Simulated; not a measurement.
# C6H6FNSi at 4 levels of theory: results, times and hardware

C6H6FNSi (SMILES N#CC1=CC[SiH2]C1=CF) has 15 atoms, and is taken here as neutral and with spin multiplicity 1. A run at the CCSD(T)/def2-SVP level (160 basis functions) took 65 s, on 4 threads of an Arm Neoverse V1. Every run below took under five minutes.

Neighbour distances include: Si–C 1.88 to 1.91 Å, C–F 1.34 Å, C–N 1.17 Å, C–C 1.34 to 1.50 Å. Single points, computed with an electronic-structure code. Hardware for each run: 4 threads of an Arm Neoverse V1.

| Method | Basis | Energy (hartree) | Correlation energy (hartree) | HOMO–LUMO gap (eV) | Dipole (D) | Wall time | Notes |
| --- | --- | --- | --- | --- | --- | --- | --- |
| PBE0 | def2-SVPD (235 functions) | −675.37286 | – | 5.29 | 4.05 | 8.7 s | also forces |
| MP2 | def2-TZVPP (374 functions) | −675.12757 | −1.49058 | – | – | 20 s | 13 frozen orbitals |
| CCSD(T) | def2-SVP (160 functions) | −674.40325 | −1.31229 | – | – | 65 s | 13 frozen orbitals |

No ratio to PBE0/def2-SVPD is drawn for MP2/def2-TZVPP or CCSD(T)/def2-SVP, since the runs differ in settings.

Another geometry was used too. Neighbour distances include: Si–C 1.89 to 1.92 Å, C–F 1.34 Å, C–N 1.15 Å, C–C 1.33 to 1.49 Å. Single point, computed with an electronic-structure code. Settings: def2-SVP (160 functions); no search from other starts. r²SCAN-D4 took 2.6 s on 4 threads of an Arm Neoverse V1. Result: energy −675.66951 hartree.

The CCSD(T)/def2-SVP run was launched with `dft run input.yaml --threads 4 --pin off --max-ram 7830MiB --events-out events.jsonl --progress --plain --runs-dir runs`.

Each time is the wall time of a single run on a shared host, where other jobs can slow it. The program was a development build of December 2026, and later builds may differ in speed. Unless noted, its times include a search for a lower state from other starts. The results hold for the settings shown, and need not be converged.
